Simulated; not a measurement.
Timings for SnSi4H12: PBE, CCSD(T) and more

SnSi4H12 has 17 atoms, and is taken here with a charge of +1 and with spin multiplicity 2. A run at the CCSD(T)/def2-TZVPP level (386 basis functions) needed 95 s, on one NVIDIA H100 GPU and 2 threads of an AMD EPYC 7R13 (Zen 3). Every run below took under five minutes.

Neighbour distances: Sn–Si 2.56 Å, Si–H 1.49 Å. Single points, run with an electronic-structure code. Settings: unrestricted; core potential. Each run used one NVIDIA H100 GPU and 2 threads of an AMD EPYC 7R13 (Zen 3).

Method     Basis                       Energy (hartree)  Correlation energy (hartree)  Wall time  Notes
PBE-D4     def2-TZVPP (386 functions)  −1378.58678       –                             12 s
r²SCAN-D4  def2-TZVPP (386 functions)  −1379.17014       –                             14 s
B3LYP-D4   def2-TZVPP (386 functions)  −1379.39187       –                             8.0 s
PBE0-D4    def2-TZVPP (386 functions)  −1378.71632       –                             10 s
ωB97M-V    def2-TZVPP (386 functions)  −1379.01208       –                             11 s
B2PLYP     def2-TZVPP (386 functions)  −1378.47848       –                             13 s       24 frozen orbitals
MP2        def2-QZVPP (722 functions)  −1376.91301       −1.07146                      18 s       24 frozen orbitals
CCSD(T)    def2-TZVPP (386 functions)  −1376.74532       −0.94193                      95 s       24 frozen orbitals

No ratio to PBE-D4/def2-TZVPP is drawn for the higher levels, because of different settings or searches for a lower state.

The CCSD(T)/def2-TZVPP run was launched with:
    dft run in.yaml --threads 2 --pin off --events-out ev --progress --plain --max-ram 22528MiB --backend cuda --devices 0, --max-vram 18GiB

Times are wall-clock times, each measured once on a host shared with other jobs, which makes it rough. Other jobs may have used the GPU too. The times of the program are those of a development build of December 2026. Unless noted, its times include a search for a lower state from other starts. The results hold for the settings shown, and need not be converged.
